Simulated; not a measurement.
CH6BFS at 2 levels of theory: results, times and hardware

CH6BFS has 10 atoms, and is taken here as neutral and with spin multiplicity 1. A geometry optimisation at the B3LYP/def2-SVP level (90 basis functions) took 30 s, on 2 threads of an Arm Neoverse V1.

Neighbour distances at the start include: B–F 1.33 Å, B–C 1.56 Å, S–H 1.35 to 1.38 Å, C–H 1.10 to 1.11 Å. No bond of normal length joins CH4BF and H2S, which come within 1.87 Å. Geometry optimisation, computed with an electronic-structure code. Settings: def2-SVP (90 functions). B3LYP took 30 s on 2 threads of an Arm Neoverse V1. Result: energy −564.42842 hartree, dipole 0.56 D.

Neighbour distances at the start include: B–F 1.34 Å, B–C 1.57 Å, S–H 1.36 to 1.38 Å, C–H 1.10 to 1.11 Å. No bond of normal length joins CH4BF and H2S, which come within 2.13 Å. Geometry optimisation, computed with an electronic-structure code. Settings: 6-31G* (76 functions). PBE took 68 s on 1 thread of an Arm Neoverse V2. Result: energy −564.24080 hartree, dipole 1.25 D.

The B3LYP/def2-SVP run was launched with:
    dft run input.yaml --threads 2 --pin off --max-ram 3072MiB --backend cpu --events-out ev --progress --plain --runs-dir out

Times are wall-clock times, each measured once on a shared host, where other jobs can slow it. The times of the program are those of a development build of December 2026. Unless noted, its times include a search for a lower state from other starts. Results belong to these settings; their convergence is not shown here.
